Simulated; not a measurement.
# What PBE and CCSD(T) cost for CH5BN

CH5BN has 8 atoms, and is taken here as neutral and with spin multiplicity 2. A run at the CCSD(T)/def2-SVP level (67 basis functions) finished in 5.7 s, on 1 thread of an Arm Neoverse V2.

Neighbour distances: B–N 1.39 Å, B–C 1.56 Å, N–H 1.01 to 1.02 Å, C–H 1.10 to 1.11 Å. Single points, run with an electronic-structure code. Settings: def2-SVP (67 functions); unrestricted. Each one ran with 1 thread of an Arm Neoverse V2.

| Method | Energy (hartree) | Correlation energy (hartree) | Wall time | Notes |
| --- | --- | --- | --- | --- |
| PBE | −120.43390 | – | 1.6 s |  |
| SVWN5 | −119.47311 | – | 0.87 s |  |
| r²SCAN | −120.53068 | – | 3.6 s |  |
| HF | −119.81741 | – | 0.46 s |  |
| B3LYP | −120.61125 | – | 1.6 s |  |
| PBE0-D4 | −120.45876 | – | 1.9 s |  |
| ωB97M-V | −120.53151 | – | 6.9 s |  |
| B2PLYP | −120.46399 | – | 2.5 s | 3 frozen orbitals |
| MP2 | −120.19883 | −0.38141 | 0.50 s | 3 frozen orbitals |
| CCSD(T) | −120.24652 | −0.42911 | 5.7 s | 3 frozen orbitals |

No ratio to PBE is drawn for the higher levels, because of different settings or searches for a lower state. MP2 gives 89 % of the correlation energy of CCSD(T).

The CCSD(T) run was launched with `dft run input.yaml --threads 1 --pin off --max-ram 3480MiB --events-out events.jsonl --progress --plain --runs-dir runs`.

Each time is the wall time of a single run on a shared host, where other jobs can slow it. The times of the program are those of a development build of December 2026. Unless noted, its times include a search for a lower state from other starts. Results belong to these settings; their convergence is not shown here.
